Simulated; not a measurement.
# The cost of calculations on AlSiH3OF2

AlSiH3OF2 has 8 atoms, and is taken here as neutral and with spin multiplicity 3, which need not be its ground state. A run at the BCCD(T)/pc-1 level (93 basis functions) finished in 7.2 min, on 1 thread of an Intel Xeon Platinum 8488C (Sapphire Rapids). Every run below took under ten minutes.

Neighbour distances: Al–F 1.65 Å, Si–O 1.65 Å, Al–O 1.67 Å, Si–H 1.49 Å. Single points, computed with an electronic-structure code. Settings: def2-TZVP (185 functions); unrestricted; no search from other starts. Each run used 4 threads of an Arm Neoverse N1.

| Method | Energy (hartree) | Wall time | Notes |
| --- | --- | --- | --- |
| PBE-D4 | −808.25649 | 9.5 s | started from an earlier run |
| r²SCAN-D4 | −808.63479 | 23 s | started from an earlier run |
| PBE0-D4 | −808.28436 | 16 s |  |

No ratio to PBE-D4 is drawn for r²SCAN-D4 or PBE0-D4, because of different settings or a start from an earlier run.

Another geometry was used too. Neighbour distances: Al–F 1.63 Å, Si–O 1.63 Å, Al–O 1.66 Å, Si–H 1.49 Å. Single point, run with an electronic-structure code. Settings: pc-1 (93 functions); restricted open-shell; scalar-relativistic; low accuracy setting. BCCD(T) (13 frozen orbitals) took 7.2 min on 1 thread of an Intel Xeon Platinum 8488C (Sapphire Rapids). Result: energy −808.12953 hartree, correlation energy −0.73116 hartree.

The BCCD(T)/pc-1 run was launched with `dft run input.yaml --threads 1 --pin off --max-ram 2610MiB --events-out events.jsonl --progress --plain --runs-dir runs`.

Each time is the wall time of a single run on a shared host, where other jobs can slow it. The times of the program are those of a development build of December 2026. Unless noted, its times include a search for a lower state from other starts. The results hold for the settings shown, and need not be converged.
